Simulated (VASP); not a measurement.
# The cost of calculations on AgBi2S3Br

The system is a crystal of composition AgBi2S3Br. A run at the r²SCAN level (14 atoms, 4×6×3 k mesh) finished in 33 min in VASP, with 1 MPI rank on an Intel Xeon (Emerald Rapids).

Cell: 14 atoms, space group P2_1/m, edges of 7.869, 4.053 and 10.974 Å, angles of 90°, 103.2° and 90°, 24.34 Å³ per atom. Single point with forces and stress, computed with VASP 6.6.1. Settings: plane waves to 500 eV with PAW (Ag, Bi_d, Br, S); a 4×6×3 k mesh; no spin polarisation. PBE took 10 min with 1 MPI rank on an AMD EPYC (Zen 5). Result: gap 0.88 eV, pressure 0.7 GPa, largest force 0.546 eV/Å.

The forces show that the atoms are well away from equilibrium.

Another cell: 14 atoms, space group P2_1/m, edges of 7.964, 4.101 and 11.106 Å, angles of 90°, 103.2° and 90°, 25.23 Å³ per atom. Single point with forces and stress, run with VASP 6.6.1. Settings: plane waves to 550 eV with PAW (Ag, Bi_d, Br, S); a 4×6×3 k mesh; no spin polarisation. r²SCAN took 33 min with 1 MPI rank on an Intel Xeon (Emerald Rapids). Result: gap 1.14 eV, pressure −2.7 GPa, largest force 0.803 eV/Å.

The forces show that the atoms are well away from equilibrium. The time of r²SCAN includes a first step with PBE, which took 11 min.

Each step of the r²SCAN run was launched with `mpirun -np 1 vasp_std > vasp.out`.

Times are wall-clock times, each measured once on a shared host, where other jobs can slow it. Gaps are read on the k mesh, which can miss the band edges. Results belong to these settings; their convergence is not shown here.
